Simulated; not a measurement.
# CH6Ge2Si at 2 levels of theory: results, times and hardware

CH6Ge2Si has 10 atoms, and is taken here as neutral and with spin multiplicity 1. A run at the r²SCAN-D4/def2-SVP level (126 basis functions) finished in 3.0 s, on 2 threads of an Arm Neoverse V1. Every run below took under ten seconds.

Neighbour distances include: Ge–Ge 2.54 Å, Ge–Si 2.30 Å, Si–C 1.91 Å, Ge–H 1.61 to 1.66 Å. Single points, computed with an electronic-structure code. Each one ran with 2 threads of an Arm Neoverse V1.
- r²SCAN-D4 (def2-SVP, 126 functions; no search from other starts): 3.0 s; energy −4484.45602 hartree
- HF (STO-3G, 56 functions): 0.40 s; energy −4429.87542 hartree

No cost ratio is given, since the runs differ in settings.

The r²SCAN-D4/def2-SVP run was launched with `dft run input.yaml --threads 2 --pin off --max-ram 4350MiB --events-out events.jsonl --progress --plain --runs-dir runs`.

Each time is the wall time of a single run on a host shared with other jobs, which makes it rough. The times of the program are those of a development build of December 2026. Unless noted, its times include a search for a lower state from other starts. The results hold for the settings shown, and need not be converged.
